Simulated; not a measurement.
# How long does PBE0 take for C5H11F?

C5H11F (SMILES CCC(C)(C)F) has 17 atoms, and is taken here as neutral and with spin multiplicity 3, which need not be its ground state. A run at the PBE0/def2-SVPD level (211 basis functions) needed 47 s, on 2 threads of an Arm Neoverse V2. Every run below took under a minute.

Neighbour distances: C–F 1.40 Å, C–C 1.52 to 1.53 Å, C–H 1.10 Å. Single point, computed with an electronic-structure code. Settings: def2-SVPD (211 functions); unrestricted. PBE0 took 47 s on 2 threads of an Arm Neoverse V2. Result: energy −296.16466 hartree.

Another geometry was used too. Neighbour distances: C–F 1.40 Å, C–C 1.52 to 1.53 Å, C–H 1.09 Å. Single point, run with an electronic-structure code. Settings: def2-SVP (139 functions); unrestricted; no search from other starts. r²SCAN-D4 took 8.1 s on 2 threads of an Arm Neoverse V2. Result: energy −296.29939 hartree.

The PBE0/def2-SVPD run was launched with `dft run input.yaml --threads 2 --pin off --max-ram 4350MiB --events-out events.jsonl --progress --plain --runs-dir runs`.

Times are wall-clock times, each measured once on a shared host, where other jobs can slow it. The program was a development build of December 2026, and later builds may differ in speed. Unless noted, its times include a search for a lower state from other starts. Results belong to these settings; their convergence is not shown here.
